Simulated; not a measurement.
# Timings for BSiHSO: PBE, CCSD(T) and more

BSiHSO has 5 atoms, and is taken here as neutral and with spin multiplicity 1. A run at the CCSD(T)/def2-TZVPP level (160 basis functions) needed 29 s, on 2 threads of an Intel Xeon at 2.7 GHz. Every run below took under a minute.

Neighbour distances: Si–O 1.52 Å, B–S 1.60 Å, B–Si 1.98 Å, Si–H 1.49 Å. Single points, computed with an electronic-structure code. Settings: def2-TZVPP (160 functions). Hardware for each run: 2 threads of an Intel Xeon at 2.7 GHz.

| Method | Energy (hartree) | Correlation energy (hartree) | HOMO–LUMO gap (eV) | Wall time | Notes |
| --- | --- | --- | --- | --- | --- |
| PBE-D4 | −788.00696 | – | – | 2.0 s |  |
| r²SCAN-D4 | −788.32935 | – | – | 3.6 s |  |
| B3LYP-D4 | −788.48357 | – | – | 2.7 s |  |
| PBE0-D4 | −788.05672 | – | 4.99 | 3.4 s |  |
| ωB97M-V | −788.36523 | – | – | 9.5 s |  |
| CCSD(T) | −787.32194 | −0.65947 | – | 29 s | 12 frozen orbitals |

On like hardware and at like settings, r²SCAN-D4 took about 1.9 times as long as PBE-D4, ωB97M-V about 4.9 times and CCSD(T) about 15 times.

The CCSD(T) run was launched with `dft run in.yaml --threads 2 --pin off --events-out ev --progress --plain --max-ram 4352MiB`.

Times are wall-clock times, each measured once on a shared host, where other jobs can slow it. The program was a development build of December 2026, and later builds may differ in speed. Unless noted, its times include a search for a lower state from other starts. The results hold for the settings shown, and need not be converged.
